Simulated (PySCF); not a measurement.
# Timings for C10H9OPS: ωB97X-D and PBE0

C10H9OPS (SMILES O=[PH](c1ccccc1)c1cccs1) has 22 atoms, and is taken here as neutral and with spin multiplicity 1. An NMR calculation at the PBE0/pcSseg-1 level (280 basis functions) finished in 79 s in PySCF, on 1 thread of an Arm Neoverse V1. Every run below took under five minutes.

Neighbour distances include: P–O 1.50 Å, C–S 1.72 to 1.73 Å, C–P 1.80 to 1.81 Å, C–C 1.37 to 1.42 Å. NMR calculations, run with PySCF 2.14.0 (with in-house routines). Settings: pcSseg-1 (280 functions); density fitting. Each one ran with 1 thread of an Arm Neoverse V1.
- PBE0 (also field gradients): 79 s; mean C shielding 47.0 ppm, mean H shielding 23.48 ppm, HOMO–LUMO gap 5.92 eV
- ωB97X-D: 1.7 min; mean C shielding 45.7 ppm, mean H shielding 23.61 ppm, HOMO–LUMO gap 9.38 eV

No ratio is drawn from the two times, since the runs differ in settings.

Times are wall-clock times, each measured once on a shared host, where other jobs can slow it. The results hold for the settings shown, and need not be converged.
